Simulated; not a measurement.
# What r²SCAN and CCSD(T) cost for C5H4N4

C5H4N4 (SMILES C=Cn1ncnc1C#N) has 13 atoms, and is taken here as neutral and with spin multiplicity 1. A run at the CCSD(T)/def2-SVP level (146 basis functions) needed 39 s, on 4 threads of an Arm Neoverse V2. Every run below took under a minute.

Neighbour distances: N–N 1.34 Å, C–N 1.16 to 1.41 Å, C–C 1.33 to 1.43 Å, C–H 1.09 Å. Single points, computed with an electronic-structure code. Hardware for each run: 4 threads of an Arm Neoverse V2.
- MP2 (def2-TZVPP, 335 functions; 9 frozen orbitals): 10 s; energy −411.11333 hartree, correlation energy −1.56064 hartree
- CCSD(T) (def2-SVP, 146 functions; 9 frozen orbitals): 39 s; energy −410.45584 hartree, correlation energy −1.36941 hartree

No cost ratio is given, since the runs differ in settings.

Another geometry was used too. Neighbour distances: N–N 1.33 Å, C–N 1.15 to 1.39 Å, C–C 1.32 to 1.40 Å, C–H 1.07 to 1.08 Å. Single point, computed with an electronic-structure code. Settings: def2-SVP (146 functions); no search from other starts. r²SCAN-D4 took 1.9 s on 4 threads of an Arm Neoverse V2. Result: energy −411.34975 hartree.

The CCSD(T)/def2-SVP run was launched with `dft run input.yaml --threads 4 --pin off --max-ram 7830MiB --events-out events.jsonl --progress --plain --runs-dir runs`.

Times are wall-clock times, each measured once on a shared host, where other jobs can slow it. The program was a development build of December 2026, and later builds may differ in speed. Unless noted, its times include a search for a lower state from other starts. The results hold for the settings shown, and need not be converged.
